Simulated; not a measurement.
# CH4AlNa: results and run times by method

CH4AlNa has 7 atoms, and is taken here as neutral and with spin multiplicity 1. A run at the CCSD(T)/def2-TZVPP level (161 basis functions) needed 27 s, on 2 threads of an Arm Neoverse V1.

Neighbour distances include: Na–Al 2.99 Å, Al–C 2.15 Å, Na–C 2.54 Å, Al–H 1.81 Å. Single points, run with an electronic-structure code. Settings: def2-TZVPP (161 functions). Hardware for each run: 2 threads of an Arm Neoverse V1.

| Method | Energy (hartree) | Correlation energy (hartree) | HOMO–LUMO gap (eV) | Wall time | Notes |
| --- | --- | --- | --- | --- | --- |
| PBE-D4 | −444.90400 | – | – | 2.8 s |  |
| r²SCAN-D4 | −445.12752 | – | – | 4.8 s |  |
| B3LYP-D4 | −445.26524 | – | – | 3.1 s |  |
| PBE0-D4 | −444.94793 | – | 2.49 | 2.9 s |  |
| ωB97M-V | −445.15116 | – | – | 11 s |  |
| CCSD(T) | −444.43546 | −0.49449 | – | 27 s | 7 frozen orbitals |

At the same numerical settings on the same kind of machine, r²SCAN-D4 took about 1.7 times as long as PBE-D4, ωB97M-V about 4.0 times and CCSD(T) about 9.8 times.

The CCSD(T) run was launched with `dft run in.yaml --threads 2 --pin off --events-out ev --progress --plain --max-ram 4352MiB`.

Each time is the wall time of a single run on a shared host, where other jobs can slow it. The times of the program are those of a development build of December 2026. Unless noted, its times include a search for a lower state from other starts. The results hold for the settings shown, and need not be converged.
